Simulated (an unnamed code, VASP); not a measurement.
# PrO2: results and run times by method

The system is a periodic cell of composition PrO2. A run at the r²SCAN level (6 atoms, 5×5×4 k mesh) finished in 15 min in VASP, with 1 MPI rank on an Intel Xeon Platinum 8375C (Ice Lake).

Cell: 6 atoms, edges of 3.824, 3.824 and 5.426 Å, angles of 90°, 13.22 Å³ per atom. Single point with forces, stress, populations and fields on a grid, computed with VASP 6.6.1. Settings: plane waves to 800 eV with PAW (O, Pr); a 5×5×4 k mesh; spin-polarised. r²SCAN took 15 min with 1 MPI rank on an Intel Xeon Platinum 8375C (Ice Lake). Result: no gap, pressure 0.5 GPa, net moment 2.00 μB.

The time of r²SCAN includes a first step with PBE, which took 7.2 min.

Another cell: 6 atoms, space group I4/mmm, edges of 3.640, 7.280 and 3.640 Å, angles of 125°, 125° and 81.5°, 10.38 Å³ per atom. Single point with forces, stress and populations, computed with the unnamed code. Settings: plane waves to 420 eV with PAW; an 8×8×8 k mesh; spin-polarised; PBE+U (U = 7 eV on Pr). Result: no gap, pressure 122.0 GPa.

Each step of the r²SCAN run was launched with `mpirun -np 1 vasp_std > vasp.out`.

Times are wall-clock times, each measured once on a shared host, where other jobs can slow it. Some runs may not have reached the lowest state. The results hold for the settings shown, and need not be converged.
